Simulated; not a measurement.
GaH3O2ClF at 12 levels of theory: results, times and hardware

GaH3O2ClF has 8 atoms, and is taken here as neutral and with spin multiplicity 1. A run at the CCSD(T)/def2-TZVPP level (225 basis functions) took 24 s, on 8 threads of an AMD EPYC 9R45 (Zen 5). Every run below took under a minute.

Neighbour distances include: Ga–Cl 2.51 Å, Ga–F 1.87 Å, Ga–O 1.76 Å, Cl–H 1.41 Å. The geometry comes from a search for a transition state. Single points, run with an electronic-structure code. Hardware for each run: 8 threads of an AMD EPYC 9R45 (Zen 5).

Method     Basis                       Energy (hartree)  Correlation energy (hartree)  HOMO–LUMO gap (eV)  Wall time  Notes
BLYP-D4    def2-TZVPP (225 functions)  −2637.44416       –                             –                   0.45 s
PBE-D4     def2-TZVPP (225 functions)  −2636.67176       –                             –                   0.45 s
B97M-V     def2-TZVPP (225 functions)  −2636.81909       –                             –                   1.2 s
r²SCAN-D4  def2-TZVPP (225 functions)  −2637.24861       –                             –                   0.75 s
HF         STO-3G (45 functions)       −2602.94657       –                             –                   0.10 s
B3LYP-D4   def2-TZVPP (225 functions)  −2637.46975       –                             –                   0.55 s
PBE0-D4    def2-TZVPP (225 functions)  −2636.74016       –                             8.22                0.65 s
ωB97M-V    def2-TZVPP (225 functions)  −2637.19931       –                             –                   1.4 s
B2PLYP     def2-TZVPP (225 functions)  −2636.75736       –                             –                   1.1 s      17 frozen orbitals
MP2        def2-QZVPP (420 functions)  −2635.47026       −1.51383                      –                   3.5 s      17 frozen orbitals
RPA@PBE    def2-TZVPP (225 functions)  −2635.59604       −1.79268                      –                   1.0 s      17 frozen orbitals
CCSD(T)    def2-TZVPP (225 functions)  −2635.12660       −1.23567                      –                   24 s       17 frozen orbitals

At the same numerical settings on the same kind of machine, B2PLYP/def2-TZVPP took about 0.84 times as long as B97M-V/def2-TZVPP, RPA@PBE/def2-TZVPP about 0.80 times and CCSD(T)/def2-TZVPP about 19 times. A ratio under one can come from fewer iterations or a quieter host. No ratio to B97M-V/def2-TZVPP is drawn for B3LYP-D4/def2-TZVPP, PBE0-D4/def2-TZVPP or MP2/def2-QZVPP, because of different settings or a very short run.

The CCSD(T)/def2-TZVPP run was launched with:
    dft run in.yaml --threads 8 --pin off --events-out ev --progress --plain --max-ram 19148MiB

Each time is the wall time of a single run on a host shared with other jobs, which makes it rough. The times of the program are those of a development build of December 2026. Unless noted, its times include a search for a lower state from other starts. Results belong to these settings; their convergence is not shown here.
